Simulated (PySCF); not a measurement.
# Timings for C7H17BN2: PBE0 and B3LYP

C7H17BN2 (SMILES CN=CC[N+]1(C)[BH2-]CCC1) has 27 atoms, and is taken here as neutral and with spin multiplicity 1. An NMR calculation at the B3LYP/pcSseg-1 level (255 basis functions) took 2.5 min in PySCF, on 1 thread of an Intel Xeon at 2.5 GHz. Every run below took under five minutes.

Neighbour distances include: C–N 1.27 to 1.50 Å, C–C 1.50 to 1.53 Å, B–N 1.69 Å, B–C 1.62 Å. NMR calculations, run with PySCF 2.14.0 (with in-house routines). Settings: pcSseg-1 (255 functions); density fitting. Each run used 1 thread of an Intel Xeon at 2.5 GHz.
- B3LYP: 2.5 min; mean C shielding 112.5 ppm, mean H shielding 28.61 ppm, HOMO–LUMO gap 6.34 eV
- PBE0 (continuum solvent, dichloromethane): 2.6 min; mean C shielding 118.8 ppm, mean H shielding 28.45 ppm, HOMO–LUMO gap 7.03 eV

No ratio is drawn from the two times, since the runs differ in settings.

Times are wall-clock times, each measured once on a shared host, where other jobs can slow it. The results hold for the settings shown, and need not be converged.
